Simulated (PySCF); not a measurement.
# The cost of calculations on C4H5O

C4H5O (SMILES C=C(C)[C-]=O) has 10 atoms, and is taken here with a charge of −1 and with spin multiplicity 1. A run at the CCSD(T)/aug-cc-pVDZ level (160 basis functions) needed 8.3 min in PySCF, on 4 threads of an Intel Xeon Platinum 8259CL (Cascade Lake).

Neighbour distances: C–O 1.23 Å, C–C 1.35 to 1.50 Å, C–H 1.09 to 1.10 Å. Single points, computed with PySCF 2.14.0. Each run used 4 threads of an Intel Xeon Platinum 8259CL (Cascade Lake).

| Method | Basis | Energy (hartree) | Correlation energy (hartree) | HOMO–LUMO gap (eV) | Wall time |
| --- | --- | --- | --- | --- | --- |
| PBE | def2-TZVPD (233 functions) | −230.40044 | – | 1.13 | 24 s |
| B3LYP | aug-cc-pVTZ (345 functions) | −230.68911 | – | 1.43 | 4.4 min |
| PBE0 | def2-TZVPD (233 functions) | −230.40576 | – | 2.65 | 29 s |
| MP2 | aug-cc-pVTZ (345 functions) | −230.23336 | −0.99899 | – | 5.7 min |
| CCSD(T) | aug-cc-pVDZ (160 functions) | −230.03132 | −0.84973 | – | 8.3 min |

With matching settings and hardware, PBE0/def2-TZVPD took about 1.2 times as long as PBE/def2-TZVPD. No ratio to PBE/def2-TZVPD is drawn for B3LYP/aug-cc-pVTZ, MP2/aug-cc-pVTZ or CCSD(T)/aug-cc-pVDZ, since the runs differ in settings. The highest filled level lies above zero in at least one run, where the extra charge is then held only by the finite basis.

The CCSD(T)/aug-cc-pVDZ run was launched with `OMP_NUM_THREADS=4 python run.py`.

Each time is the wall time of a single run on a shared host, where other jobs can slow it. Results belong to these settings; their convergence is not shown here.
